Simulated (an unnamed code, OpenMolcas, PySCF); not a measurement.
# Timings for CH4AlO2: PBE, CCSD(T) and more

CH4AlO2 (SMILES C[O][Al][OH]) has 8 atoms, and is taken here as neutral and with spin multiplicity 2. A run at the CCSD(T)/def2-SVP level (80 basis functions) took 14 s in the unnamed code, on 1 thread of an Arm Neoverse V1.

Neighbour distances: Al–O 1.70 to 1.71 Å, C–O 1.39 Å, O–H 0.96 Å, C–H 1.11 Å. Single points, run with the unnamed code. Settings: def2-SVP (80 functions); unrestricted. Hardware for each run: 1 thread of an Arm Neoverse V1.

| Method | Energy (hartree) | Correlation energy (hartree) | Wall time | Notes |
| --- | --- | --- | --- | --- |
| BLYP | −433.16692 | – | 2.7 s |  |
| PBE | −432.86055 | – | 2.8 s |  |
| r²SCAN | −433.08903 | – | 6.9 s |  |
| HF | −431.67712 | – | 0.99 s |  |
| B3LYP | −433.23575 | – | 3.6 s |  |
| PBE0-D4 | −432.89329 | – | 3.6 s |  |
| ωB97M-V | −433.12292 | – | 16 s |  |
| B2PLYP | −432.91713 | – | 3.9 s | 8 frozen orbitals |
| MP2 | −432.23621 | −0.55909 | 1.1 s | 8 frozen orbitals |
| RPA@PBE | −432.52367 | −0.88851 | 4.8 s | 8 frozen orbitals |
| CCSD(T) | −432.27739 | −0.60027 | 14 s | 8 frozen orbitals |

No ratio to PBE is drawn for the higher levels, because of different settings or searches for a lower state. MP2 gives 93 % of the correlation energy of CCSD(T).

Another geometry was used too. Neighbour distances: Al–O 1.68 to 1.70 Å, C–O 1.39 Å, O–H 0.96 Å, C–H 1.09 to 1.10 Å. Single points, run with OpenMolcas 26.06. Settings: 6-311+G** (120 functions); unrestricted. Each run used 1 thread of an AMD EPYC 7R43 (Zen 3).

| Method | Energy (hartree) | Dipole (D) | Notes |
| --- | --- | --- | --- |
| PBE | −433.15334 | 1.98 | also forces |
| r²SCAN | −433.38116 | 2.08 |  |
| HF | −431.96587 | 2.57 | also forces |
| PBE0 | −433.17796 | 2.20 | also forces |

On like hardware and at like settings, PBE0 took about as long as PBE. No ratio to PBE is drawn for r²SCAN, since the runs differ in settings.

The geometry is the same as just above. Single points, computed with PySCF 2.14.0. Settings: unrestricted. Each one ran with 1 thread of an Arm Neoverse V2.

| Method | Basis | Energy (hartree) | Correlation energy (hartree) | Dipole (D) | Notes |
| --- | --- | --- | --- | --- | --- |
| SVWN5 | cc-pVTZ (180 functions) | −431.03118 | – | 1.60 | also forces |
| HF | def2-SVP (80 functions) | −431.67758 | – | 2.48 | also forces |
| PBE0 | def2-SVP (80 functions) | −432.88906 | – | 1.89 | also forces |
| CCSD(T) | cc-pVDZ (80 functions) | −432.50851 | −0.60191 | – | 8 frozen orbitals |

The CCSD(T)/def2-SVP run was launched with `dft run in.yaml --threads 1 --pin off --max-ram 3480MiB --events-out events.jsonl --progress --plain --runs-dir runs`.

Times are wall-clock times, each measured once on a host shared with other jobs, which makes it rough. The unnamed code was a development build of December 2026, and later builds may differ in speed. Unless noted, its times include a search for a lower state from other starts. Results belong to these settings; their convergence is not shown here.
